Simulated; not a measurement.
# How long does CCSD(T) take for C4H11NO?

C4H11NO (SMILES COCC(C)N) has 17 atoms, and is taken here as neutral and with spin multiplicity 1. A run at the CCSD(T)/def2-SVP level (139 basis functions) took 37 s, on 2 threads of an Arm Neoverse V2. Every run below took under a minute.

Neighbour distances include: C–O 1.40 to 1.41 Å, C–N 1.46 Å, C–C 1.53 to 1.54 Å, N–H 1.02 Å. Single points, computed with an electronic-structure code. Each one ran with 2 threads of an Arm Neoverse V2.
- MP2 (def2-TZVPP, 340 functions; 6 frozen orbitals): 11 s; energy −288.43746 hartree, correlation energy −1.15564 hartree
- CCSD(T) (def2-SVP, 139 functions; 6 frozen orbitals): 37 s; energy −287.98473 hartree, correlation energy −1.03004 hartree

No ratio is drawn from the two times, since the runs differ in settings.

Another geometry was used too. Neighbour distances include: C–O 1.40 to 1.41 Å, C–N 1.45 Å, C–C 1.53 to 1.54 Å, N–H 1.02 Å. Single point, run with an electronic-structure code. Settings: def2-SVP (139 functions); no search from other starts. r²SCAN-D4 took 2.2 s on 2 threads of an Arm Neoverse V2. Result: energy −288.61705 hartree, HOMO–LUMO gap 6.69 eV.

The CCSD(T)/def2-SVP run was launched with `dft run input.yaml --threads 2 --pin off --max-ram 5220MiB --events-out events.jsonl --progress --plain --runs-dir runs`.

Times are wall-clock times, each measured once on a shared host, where other jobs can slow it. The program was a development build of December 2026, and later builds may differ in speed. Unless noted, its times include a search for a lower state from other starts. Results belong to these settings; their convergence is not shown here.
